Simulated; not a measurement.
# CH3IK: results and run times by method

CH3IK (SMILES CI.[K+]) has 6 atoms, and is taken here with a charge of +1 and with spin multiplicity 1. A run at the CCSD(T)/def2-TZVPPD level (183 basis functions) took 14 s, on 4 threads of an AMD EPYC 9R45 (Zen 5).

Neighbour distances: C–I 2.14 Å, C–H 1.08 to 1.09 Å. No bond of normal length joins K and CH3I, which come within 6.80 Å. Single points, run with an electronic-structure code. Settings: def2-TZVPPD (183 functions); core potential. Hardware for each run: 4 threads of an AMD EPYC 9R45 (Zen 5).

| Method | Energy (hartree) | Correlation energy (hartree) | HOMO–LUMO gap (eV) | Wall time | Notes |
| --- | --- | --- | --- | --- | --- |
| PBE-D4 | −937.09592 | – | – | 0.70 s |  |
| r²SCAN-D4 | −937.44102 | – | – | 1.0 s |  |
| B3LYP-D4 | −937.50301 | – | – | 0.85 s |  |
| PBE0-D4 | −937.17972 | – | 3.99 | 0.80 s |  |
| ωB97M-V | −937.31400 | – | – | 2.3 s |  |
| CCSD(T) | −936.15208 | −0.85244 | – | 14 s | 10 frozen orbitals |

On like hardware and at like settings, ωB97M-V took about 2.3 times as long as r²SCAN-D4, and CCSD(T) about 14 times. No ratio to r²SCAN-D4 is drawn for B3LYP-D4 or PBE0-D4, because of a very short run.

The CCSD(T) run was launched with `dft run in.yaml --threads 4 --pin off --events-out ev --progress --plain --max-ram 9574MiB`.

Each time is the wall time of a single run on a host shared with other jobs, which makes it rough. The program was a development build of December 2026, and later builds may differ in speed. Unless noted, its times include a search for a lower state from other starts. The results hold for the settings shown, and need not be converged.
